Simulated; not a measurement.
# How long does CCSD(T) take for MgAl3?

MgAl3 has 4 atoms, and is taken here with a charge of −1 and with spin multiplicity 1. A run at the CCSD(T)/def2-TZVPD level (164 basis functions) needed 18 s, on 4 threads of an Arm Neoverse V1, building on an earlier run. Every run below took under a minute.

Neighbour distances: Al–Al 2.65 Å, Mg–Al 2.67 to 2.90 Å. Single points, computed with an electronic-structure code. Settings: def2-TZVPD (164 functions); no search from other starts; started from an earlier run. Each run used 4 threads of an Arm Neoverse V1.

| Method | Energy (hartree) | Correlation energy (hartree) | HOMO–LUMO gap (eV) | Wall time | Notes |
| --- | --- | --- | --- | --- | --- |
| PBE-D4 | −926.85788 | – | – | 1.7 s |  |
| r²SCAN-D4 | −927.25357 | – | 0.03 | 3.4 s |  |
| PBE0-D4 | −926.92814 | – | 1.06 | 2.2 s |  |
| CCSD(T) | −925.79453 | −0.49001 | – | 18 s | 16 frozen orbitals |

No ratio to PBE-D4 is drawn for r²SCAN-D4, PBE0-D4 or CCSD(T), because of a start from an earlier run. The highest filled level lies above zero in at least one run, where the extra charge is then held only by the finite basis.

The CCSD(T) run was launched with `dft run in.yaml --threads 4 --pin off --events-out ev --progress --plain --max-ram 3916MiB`.

Each time is the wall time of a single run on a host shared with other jobs, which makes it rough. The program was a development build of December 2026, and later builds may differ in speed. Results belong to these settings; their convergence is not shown here.
